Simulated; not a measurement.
CCl3F3Si: results and run times by method

CCl3F3Si (SMILES FC(F)(Cl)[Si](F)(Cl)Cl) has 8 atoms, and is taken here as neutral and with spin multiplicity 1. A run at the r²SCAN-D4/def2-SVP level (128 basis functions) needed 3.6 s, on 2 threads of an Arm Neoverse V1. Every run below took under ten seconds.

Neighbour distances include: Si–Cl 1.97 to 1.98 Å, C–Cl 1.79 Å, Si–F 1.61 Å, Si–C 1.96 Å. Single points, run with an electronic-structure code. Each one ran with 2 threads of an Arm Neoverse V1.

Method     Basis                     Energy (hartree)  HOMO–LUMO gap (eV)  Wall time  Notes
r²SCAN-D4  def2-SVP (128 functions)  −2006.84852       7.01                3.6 s      no search from other starts
HF         STO-3G (56 functions)     −1980.98777       –                   0.38 s

No ratio is drawn from the two times, since the runs differ in settings.

The r²SCAN-D4/def2-SVP run was launched with:
    dft run input.yaml --threads 2 --pin off --max-ram 6090MiB --events-out events.jsonl --progress --plain --runs-dir runs

Each time is the wall time of a single run on a host shared with other jobs, which makes it rough. The program was a development build of December 2026, and later builds may differ in speed. Unless noted, its times include a search for a lower state from other starts. Results belong to these settings; their convergence is not shown here.
